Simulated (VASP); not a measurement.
# The cost of calculations on Mo3Al12Se3S3

The system is an interface cell of composition Mo3Al12Se3S3. A run at the r²SCAN level (21 atoms, 6×6×1 k mesh) took 60 min in VASP, with 1 MPI rank on an Intel Xeon.

Cell: 21 atoms, edges of 5.548, 5.548 and 25.036 Å, angles of 90°, 90° and 120°. Single point with forces, stress and fields on a grid, run with VASP 6.6.1. Settings: plane waves to 400 eV with PAW (Al, Mo_sv, S, Se); a 9×9×1 k mesh; no spin polarisation. PBEsol took 26 min with 1 MPI rank on an Intel Xeon. Result: no gap, largest force 0.046 eV/Å.

Another structure of this composition: 21 atoms, edges of 5.629, 5.629 and 24.708 Å, angles of 90°, 90° and 120°. Single point with forces and stress, run with VASP 6.6.1. Settings: plane waves to 440 eV with PAW (Al, Mo_sv, S, Se); a 6×6×1 k mesh; no spin polarisation. r²SCAN took 60 min with 1 MPI rank on an Intel Xeon. Result: no gap, largest force 0.064 eV/Å.

The time of r²SCAN includes a first step with PBE, which took 14 min.

Each step of the r²SCAN run was launched with `mpirun -np 1 vasp_std > vasp.out`.

Each time is the wall time of a single run on a host shared with other jobs, which makes it rough. Results belong to these settings; their convergence is not shown here.
